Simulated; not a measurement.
# LiBeSb: results and run times by method

The system is a crystal of composition LiBeSb. A relaxation of cell and atoms at the r²SCAN level (3 atoms, 8×8×8 k mesh) finished in 25 s, on 1 thread of an Arm Neoverse V1.

Starting cell: 3 atoms, space group F-43m, edges of 4.174 Å, angles of 60°, 17.14 Å³ per atom. Relaxations of cell and atoms, computed with an electronic-structure code. Settings: an 8×8×8 k mesh; no spin polarisation. Each one ran with 1 thread of an Arm Neoverse V1.
- PBE (plane waves to 420 eV with PAW): 9.6 s; relaxed volume 17.01 Å³/atom, gap 1.04 eV
- r²SCAN (plane waves to 500 eV with PAW): 25 s; relaxed volume 16.96 Å³/atom, gap 1.28 eV

No ratio is drawn from the two times, since the runs differ in settings.

The r²SCAN run was launched with `dft run input.yaml --threads 1 --pin off --max-ram 2560MiB --backend cpu --events-out ev --progress --plain --runs-dir out`.

Each time is the wall time of a single run on a host shared with other jobs, which makes it rough. The times of the program are those of a development build of December 2026. Gaps are read on the k mesh, which can miss the band edges. The results hold for the settings shown, and need not be converged.
